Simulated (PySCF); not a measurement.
# CH4OSi at 2 levels of theory: results, times and hardware

CH4OSi (SMILES C=[O+][SiH2]) has 7 atoms, and is taken here with a charge of +1 and with spin multiplicity 2. A run at the PBE0-D3(BJ)/cc-pVTZ level (150 basis functions) took 8.2 s in PySCF, on 1 thread of an Intel Xeon Platinum 8259CL (Cascade Lake). Every run below took under ten seconds.

Neighbour distances: Si–O 1.64 Å, C–O 1.29 Å, Si–H 1.47 Å, C–H 1.09 to 1.10 Å. Single points, run with PySCF 2.14.0 (with in-house routines). Settings: unrestricted; density fitting. Hardware for each run: 1 thread of an Intel Xeon Platinum 8259CL (Cascade Lake).
- B3LYP-D3(BJ) (def2-TZVP, 123 functions): 5.4 s; energy −404.96546 hartree
- PBE0-D3(BJ) (cc-pVTZ, 150 functions): 8.2 s; energy −404.67729 hartree

No cost ratio is given, since the runs differ in settings.

Each time is the wall time of a single run on a shared host, where other jobs can slow it. Results belong to these settings; their convergence is not shown here.
